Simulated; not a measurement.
# What PBE and CCSD(T) cost for B4N3

B4N3 has 7 atoms, and is taken here with a charge of +1 and with spin multiplicity 1. A run at the CCSD(T)/def2-TZVPP level (217 basis functions) finished in 51 s, on 4 threads of an Arm Neoverse V2, building on an earlier run.

Neighbour distances: N–N 1.25 Å, B–N 1.28 to 1.32 Å, B–B 1.60 Å. Single points, computed with an electronic-structure code. Settings: no search from other starts. Each run used 4 threads of an Arm Neoverse V2.

| Method | Basis | Energy (hartree) | Correlation energy (hartree) | HOMO–LUMO gap (eV) | Wall time | Notes |
| --- | --- | --- | --- | --- | --- | --- |
| PBE-D4 | def2-TZVP (217 functions) | −263.02964 | – | 2.90 | 1.6 s | started from an earlier run; also forces |
| r²SCAN-D4 | def2-TZVP (217 functions) | −263.19739 | – | 3.17 | 2.6 s | started from an earlier run |
| HF | STO-3G (35 functions) | −258.34478 | – | 11.33 | 0.10 s |  |
| PBE0-D4 | def2-TZVP (217 functions) | −263.01966 | – | 4.70 | 2.2 s | started from an earlier run |
| r²SCAN0-D4 | def2-TZVP (217 functions) | −263.14763 | – | 4.88 | 2.7 s | started from an earlier run |
| r²SCANh-D4 | def2-TZVP (217 functions) | −263.17689 | – | 3.85 | 2.7 s | started from an earlier run |
| B2PLYP | def2-TZVP (217 functions) | −263.13791 | – | – | 3.1 s | 7 frozen orbitals; started from an earlier run |
| MP2 | def2-TZVP (217 functions) | −262.69787 | −0.94312 | – | 2.1 s | 7 frozen orbitals; started from an earlier run |
| CCSD(T) | def2-TZVPP (217 functions) | −262.75186 | −0.99711 | – | 51 s | 7 frozen orbitals; started from an earlier run |

No ratio to PBE-D4/def2-TZVP is drawn for the higher levels, since the runs differ in settings.

The CCSD(T)/def2-TZVPP run was launched with `dft run in.yaml --threads 4 --pin off --events-out ev --progress --plain --max-ram 4787MiB`.

Times are wall-clock times, each measured once on a host shared with other jobs, which makes it rough. The times of the program are those of a development build of December 2026. Results belong to these settings; their convergence is not shown here.
